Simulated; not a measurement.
# What PBE and PBE0 cost for C14H6F6S3

C14H6F6S3 (SMILES FC(F)(F)c1ccc(-c2ccc(-c3ccc(C(F)(F)F)s3)s2)s1) has 29 atoms, and is taken here as neutral and with spin multiplicity 1. A run at the PBE0-D4/def2-TZVP level (767 basis functions) took 14 s, on one NVIDIA H100 GPU and 2 threads of an AMD EPYC 7R13 (Zen 3), building on an earlier run. Every run below took under a minute.

Neighbour distances: C–S 1.74 to 1.75 Å, C–F 1.35 to 1.36 Å, C–C 1.38 to 1.50 Å, C–H 1.10 Å. Single points, computed with an electronic-structure code. Settings: def2-TZVP (767 functions); no search from other starts; density fitting; started from an earlier run. Each run used one NVIDIA H100 GPU and 2 threads of an AMD EPYC 7R13 (Zen 3).

| Method | Energy (hartree) | HOMO–LUMO gap (eV) | Dipole (D) | Wall time | Notes |
| --- | --- | --- | --- | --- | --- |
| PBE-D4 | −2329.57979 | 2.12 | – | 8.5 s |  |
| r²SCAN-D4 | −2330.65871 | 2.28 | 2.03 | 15 s | also forces |
| PBE0-D4 | −2329.68167 | 3.54 | 2.06 | 14 s | also forces |

No ratio to PBE-D4 is drawn for r²SCAN-D4 or PBE0-D4, since the runs differ in settings. A busy host probably lengthened the runs of PBE-D4 and r²SCAN-D4.

The PBE0-D4 run was launched with `dft run in.yaml --threads 2 --pin off --events-out ev --progress --plain --max-ram 32768MiB --backend cuda --devices 0, --max-vram 18GiB`.

Times are wall-clock times, each measured once on a host shared with other jobs, which makes it rough. Other jobs may have used the GPU too. The program was a development build of December 2026, and later builds may differ in speed. Results belong to these settings; their convergence is not shown here.
